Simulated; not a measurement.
# ZnSnSiH2F at 2 levels of theory: results, times and hardware

ZnSnSiH2F (SMILES F[SiH]=[SnH][Zn]) has 6 atoms, and is taken here as neutral and with spin multiplicity 2. A run at the r²SCAN-D4/def2-SVP level (99 basis functions) took 2.5 s, on 2 threads of an Intel Xeon 6975P-C (Granite Rapids). Every run below took under a minute.

Neighbour distances include: Zn–Sn 2.52 Å, Sn–Si 2.55 Å, Si–F 1.65 Å, Sn–H 1.80 Å. Single points, run with an electronic-structure code. Settings: unrestricted. Each one ran with 2 threads of an Intel Xeon 6975P-C (Granite Rapids).

| Method | Basis | Energy (hartree) | Wall time | Notes |
| --- | --- | --- | --- | --- |
| r²SCAN-D4 | def2-SVP (99 functions) | −2383.79299 | 2.5 s | no search from other starts; core potential |
| HF | STO-3G (61 functions) | −8105.50746 | 57 s |  |

No cost ratio is given, since the runs differ in settings. ⟨S²⟩ of the unrestricted determinant reaches 2.63, against 0.75 for a pure spin state.

The r²SCAN-D4/def2-SVP run was launched with `dft run input.yaml --threads 2 --pin off --max-ram 4350MiB --events-out events.jsonl --progress --plain --runs-dir runs`.

Times are wall-clock times, each measured once on a shared host, where other jobs can slow it. The program was a development build of December 2026, and later builds may differ in speed. Unless noted, its times include a search for a lower state from other starts. The results hold for the settings shown, and need not be converged.
